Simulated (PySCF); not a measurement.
C4H9F3Si2 at 2 levels of theory: results, times and hardware

C4H9F3Si2 has 18 atoms, and is taken here as neutral and with spin multiplicity 1. An NMR calculation at the PBE0/pcSseg-1 level (212 basis functions) finished in 40 s in PySCF, on 1 thread of an Arm Neoverse V2.

Neighbour distances include: Si–Si 2.62 Å, Si–C 1.90 to 1.92 Å, C–F 1.34 Å, C–C 1.51 to 1.52 Å. NMR calculations, run with PySCF 2.14.0 (with in-house routines). Settings: pcSseg-1 (212 functions); density fitting. Each one ran with 1 thread of an Arm Neoverse V2.

Method  Mean C shielding (ppm)  Mean H shielding (ppm)  HOMO–LUMO gap (eV)  Wall time  Notes
B97-2   143.1                   28.63                   7.74                30 s
PBE0    143.5                   28.47                   7.94                40 s       also field gradients and fields on a grid

No cost ratio is given, since the runs differ in settings.

Each time is the wall time of a single run on a shared host, where other jobs can slow it. Results belong to these settings; their convergence is not shown here.
